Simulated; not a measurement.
# The cost of calculations on Ga2Cl6

Ga2Cl6 has 8 atoms, and is taken here with a charge of −1 and with spin multiplicity 2. A run at the B2PLYP/def2-SVP level (172 basis functions) took 22 s, on 4 threads of an Arm Neoverse V1, building on an earlier run. Every run below took under a minute.

Neighbour distances: Ga–Cl 2.14 to 2.36 Å. Single points, computed with an electronic-structure code. Settings: def2-SVP (172 functions); unrestricted; no search from other starts. Each run used 4 threads of an Arm Neoverse V1.

| Method | Energy (hartree) | Wall time | Notes |
| --- | --- | --- | --- |
| PBE-D4 | −6608.24904 | 6.0 s | started from an earlier run |
| PBE0-D4 | −6608.55501 | 12 s |  |
| B2PLYP | −6608.31194 | 22 s | 48 frozen orbitals; started from an earlier run |

No ratio to PBE-D4 is drawn for PBE0-D4 or B2PLYP, because of different settings or a start from an earlier run. The highest filled level lies above zero in at least one run, where the extra charge is then held only by the finite basis.

The B2PLYP run was launched with `dft run in.yaml --threads 4 --pin off --events-out ev --progress --plain --max-ram 4787MiB`.

Times are wall-clock times, each measured once on a shared host, where other jobs can slow it. The program was a development build of December 2026, and later builds may differ in speed. The results hold for the settings shown, and need not be converged.
